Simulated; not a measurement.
# YN3H6 at 3 levels of theory: results, times and hardware

YN3H6 has 10 atoms, and is taken here with a charge of −1 and with spin multiplicity 2. A run at the PBE0-D4/def2-TZVPD level (205 basis functions) finished in 5.5 s, on 4 threads of an Arm Neoverse V1, building on an earlier run. Every run below took under ten seconds.

Neighbour distances: Y–N 2.15 Å, N–H 1.02 Å. Single points, run with an electronic-structure code. Settings: def2-TZVPD (205 functions); unrestricted; no search from other starts; core potential; started from an earlier run. Hardware for each run: 4 threads of an Arm Neoverse V1.
- PBE-D4: 4.2 s; energy −206.18235 hartree
- r²SCAN-D4: 8.0 s; energy −206.29436 hartree
- PBE0-D4: 5.5 s; energy −206.16826 hartree

No ratio to PBE-D4 is drawn for r²SCAN-D4 or PBE0-D4, because of a start from an earlier run. The highest filled level lies above zero in at least one run, where the extra charge is then held only by the finite basis.

The PBE0-D4 run was launched with `dft run in.yaml --threads 4 --pin off --events-out ev --progress --plain --max-ram 3916MiB`.

Times are wall-clock times, each measured once on a shared host, where other jobs can slow it. The program was a development build of December 2026, and later builds may differ in speed. The results hold for the settings shown, and need not be converged.
